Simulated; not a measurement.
# Al2H2Br2Cl2 at 2 levels of theory: results, times and hardware

Al2H2Br2Cl2 has 8 atoms, and is taken here as neutral and with spin multiplicity 1. A run at the r²SCAN-D4/def2-SVP level (146 basis functions) took 5.1 s, on 2 threads of an Arm Neoverse V2. Every run below took under ten seconds.

Neighbour distances: Al–Br 2.24 to 2.47 Å, Al–Cl 2.01 to 2.20 Å, Al–Al 2.92 Å, Al–H 1.53 Å. Single points, computed with an electronic-structure code. Hardware for each run: 2 threads of an Arm Neoverse V2.

| Method | Basis | Energy (hartree) | HOMO–LUMO gap (eV) | Wall time | Notes |
| --- | --- | --- | --- | --- | --- |
| r²SCAN-D4 | def2-SVP (146 functions) | −6553.88072 | 6.80 | 5.1 s | no search from other starts |
| HF | STO-3G (74 functions) | −6478.07502 | – | 0.71 s |  |

No cost ratio is given, since the runs differ in settings.

The r²SCAN-D4/def2-SVP run was launched with `dft run input.yaml --threads 2 --pin off --max-ram 6090MiB --events-out events.jsonl --progress --plain --runs-dir runs`.

Each time is the wall time of a single run on a host shared with other jobs, which makes it rough. The program was a development build of December 2026, and later builds may differ in speed. Unless noted, its times include a search for a lower state from other starts. The results hold for the settings shown, and need not be converged.
